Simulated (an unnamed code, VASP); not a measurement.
# CdSiS3: results and run times by method

The system is a crystal of composition CdSiS3. A relaxation of cell and atoms at the r²SCAN+rVV10 level (5 atoms, 6×6×6 k mesh) finished in 11 min in VASP, with 1 MPI rank on an Intel Xeon.

Starting cell: 5 atoms, space group Pm-3m, edges of 4.506 Å, angles of 90°, 18.30 Å³ per atom. Relaxation of cell and atoms, computed with VASP 6.6.1. Settings: plane waves to 550 eV with PAW (Cd, S, Si); a 6×6×6 k mesh; no spin polarisation. r²SCAN+rVV10 took 11 min with 1 MPI rank on an Intel Xeon. Result: relaxed volume 18.59 Å³/atom, no gap.

The time of r²SCAN+rVV10 includes a first relaxation with PBE, which took 63 s.

Starting cell: 5 atoms, space group Pm-3m, edges of 4.357 Å, angles of 90°, 16.54 Å³ per atom. Relaxation of cell and atoms, run with the unnamed code. Further output: fields on a grid. Settings: plane waves to 420 eV with PAW; a 6×6×6 k mesh; no spin polarisation; PBEsol. Result: relaxed volume 18.30 Å³/atom, no gap.

Each step of the r²SCAN+rVV10 run was launched with `mpirun -np 1 vasp_std > vasp.out`.

Times are wall-clock times, each measured once on a host shared with other jobs, which makes it rough. The unnamed code was a development build of December 2026. Results belong to these settings; their convergence is not shown here.
